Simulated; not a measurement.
# C2H2SSi: results and run times by method

C2H2SSi (SMILES [S-][SiH]1[C]=C1) has 6 atoms, and is taken here with a charge of −1 and with spin multiplicity 2. A run at the r²SCAN-D4/def2-SVPD level (107 basis functions) took 5.1 s, on 2 threads of an Intel Xeon at 2.5 GHz (Skylake/Cascade Lake).

Neighbour distances include: Si–S 2.04 Å, Si–C 1.92 to 1.93 Å, C–C 1.30 Å, Si–H 1.47 Å. Single points, computed with an electronic-structure code. Settings: unrestricted. Each run used 2 threads of an Intel Xeon at 2.5 GHz (Skylake/Cascade Lake).
- r²SCAN-D4 (def2-SVPD, 107 functions; no search from other starts): 5.1 s; energy −764.71257 hartree
- HF (STO-3G, 30 functions): 1.2 s; energy −754.43910 hartree

No cost ratio is given, since the runs differ in settings. The highest filled level lies above zero in at least one run, where the extra charge is then held only by the finite basis.

The r²SCAN-D4/def2-SVPD run was launched with `dft run input.yaml --threads 2 --pin off --max-ram 4350MiB --events-out events.jsonl --progress --plain --runs-dir runs`.

Times are wall-clock times, each measured once on a host shared with other jobs, which makes it rough. The times of the program are those of a development build of December 2026. Unless noted, its times include a search for a lower state from other starts. Results belong to these settings; their convergence is not shown here.
